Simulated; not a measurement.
# The cost of calculations on GaBSiHO

GaBSiHO (SMILES [SiH+]=B[O][Ga]) has 5 atoms, and is taken here with a charge of +1 and with spin multiplicity 3, which need not be its ground state. A run at the CCSD(T)/def2-TZVP level (153 basis functions) took 7.8 min, on 1 thread of an AMD EPYC (Zen 3).

Neighbour distances: Ga–O 2.00 Å, B–Si 1.83 Å, B–O 1.25 Å, Si–H 1.44 Å. Single points, run with an electronic-structure code. Settings: unrestricted. Hardware for each run: 1 thread of an AMD EPYC (Zen 3).

| Method | Basis | Energy (hartree) | Wall time | Notes |
| --- | --- | --- | --- | --- |
| r²SCAN-D4 | def2-SVP (83 functions) | −2314.24248 | 9.0 s | no search from other starts |
| HF | STO-3G (38 functions) | −2285.16795 | 21 s |  |

No ratio is drawn from the two times, since the runs differ in settings. ⟨S²⟩ of the unrestricted determinant reaches 3.02, against 2.00 for a pure spin state.

Another geometry was used too. Neighbour distances: Ga–O 2.15 Å, B–Si 1.94 Å, B–O 1.23 Å, Si–H 1.48 Å. Single point, run with an electronic-structure code. Settings: def2-TZVP (153 functions); unrestricted. CCSD(T) (16 frozen orbitals) took 7.8 min on 1 thread of an AMD EPYC (Zen 3). Result: energy −2312.76866 hartree, correlation energy −0.60537 hartree.

Another geometry was used too. Neighbour distances: Ga–O 2.15 Å, B–Si 2.08 Å, B–O 1.23 Å, Si–H 1.52 Å. Single point, run with an electronic-structure code. Settings: def2-TZVPD (183 functions); unrestricted. PBE0 took 30 s on 1 thread of an AMD EPYC (Zen 3). Result: energy −2314.29683 hartree.

The CCSD(T)/def2-TZVP run was launched with `dft run input.yaml --threads 1 --pin off --max-ram 2610MiB --events-out events.jsonl --progress --plain --runs-dir runs`.

Each time is the wall time of a single run on a shared host, where other jobs can slow it. The times of the program are those of a development build of December 2026. Unless noted, its times include a search for a lower state from other starts. The results hold for the settings shown, and need not be converged.
